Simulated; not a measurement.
# How long does CCSD(T) take for B2HO?

B2HO (SMILES [BH]B=O) has 4 atoms, and is taken here as neutral and with spin multiplicity 2. A run at the CCSD(T)/def2-TZVPP level (107 basis functions) finished in 5.5 s, on 2 threads of an Arm Neoverse V2. Every run below took under ten seconds.

Neighbour distances: B–O 1.21 Å, B–B 1.62 Å, B–H 1.18 Å. Single points, run with an electronic-structure code. Settings: def2-TZVPP (107 functions); unrestricted. Hardware for each run: 2 threads of an Arm Neoverse V2.
- PBE-D4: 2.2 s; energy −125.35332 hartree
- r²SCAN-D4: 5.0 s; energy −125.44363 hartree
- B3LYP-D4: 1.6 s; energy −125.52840 hartree
- PBE0-D4: 1.3 s; energy −125.35876 hartree
- ωB97M-V: 8.5 s; energy −125.46892 hartree
- CCSD(T) (3 frozen orbitals): 5.5 s; energy −125.24588 hartree, correlation energy −0.42030 hartree

No ratio to PBE-D4 is drawn for the higher levels, because of different settings or searches for a lower state.

The CCSD(T) run was launched with `dft run in.yaml --threads 2 --pin off --events-out ev --progress --plain --max-ram 4352MiB`.

Times are wall-clock times, each measured once on a shared host, where other jobs can slow it. The program was a development build of December 2026, and later builds may differ in speed. Unless noted, its times include a search for a lower state from other starts. Results belong to these settings; their convergence is not shown here.
